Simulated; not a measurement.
# TiNCl: results and run times by method

TiNCl has 3 atoms, and is taken here as neutral and with spin multiplicity 5, which need not be its ground state. A run at the CCSDT(Q)/def2-SVP level (63 basis functions) took 70 s, on one NVIDIA H100 GPU and 2 threads of an AMD EPYC 7R13 (Zen 3). Every run below took under five minutes.

Neighbour distances: Ti–Cl 2.23 Å, Ti–N 2.01 Å. Single points, run with an electronic-structure code. Settings: def2-SVP (63 functions); unrestricted.

| Method | Energy (hartree) | Correlation energy (hartree) | Dipole (D) | Wall time | Hardware | Notes |
| --- | --- | --- | --- | --- | --- | --- |
| LDA | −1360.01756 | – | – | 10 s | 1 thread, AMD EPYC 7R13 (Zen 3) |  |
| PBE | −1363.53911 | – | – | 21 s | 1 thread, AMD EPYC 7R13 (Zen 3) |  |
| r²SCAN | −1363.93736 | – | 2.32 | 60 s | 1 thread, AMD EPYC 7R13 (Zen 3) | also forces |
| HF | −1362.07497 | – | – | 13 s | 1 thread, AMD EPYC 7R13 (Zen 3) |  |
| B3LYP | −1364.04764 | – | – | 12 s | 1 thread, AMD EPYC 7R13 (Zen 3) |  |
| PBE0 | −1363.60415 | – | 2.66 | 13 s | 1 thread, AMD EPYC 7R13 (Zen 3) | also forces |
| ωB97M-V | −1363.92102 | – | 2.86 | 92 s | 1 thread, AMD EPYC 7R13 (Zen 3) | also forces |
| B2PLYP | −1363.56064 | – | – | 19 s | 1 thread, AMD EPYC 7R13 (Zen 3) | 15 frozen orbitals |
| RPA@PBE | −1362.54950 | −0.54560 | – | 22 s | 1 thread, AMD EPYC 7R13 (Zen 3) | 15 frozen orbitals |
| CCSDT(Q) | −1362.39306 | −0.31809 | – | 70 s | 1 × NVIDIA H100 + 2 threads, AMD EPYC 7R13 (Zen 3) | 15 frozen orbitals |

No ratio to PBE is drawn for the higher levels, because of different hardware or settings or searches for a lower state. The T1 diagnostic reaches 0.049, so coupled cluster is less dependable here than usual.

The CCSDT(Q) run was launched with `dft run in.yaml --threads 2 --pin off --events-out ev --progress --plain --max-ram 24576MiB --backend cuda --devices 0, --max-vram 18GiB`.

Times are wall-clock times, each measured once on a host shared with other jobs, which makes it rough. Other jobs may have used the GPU too. The program was a development build of December 2026, and later builds may differ in speed. Unless noted, its times include a search for a lower state from other starts. The results hold for the settings shown, and need not be converged.
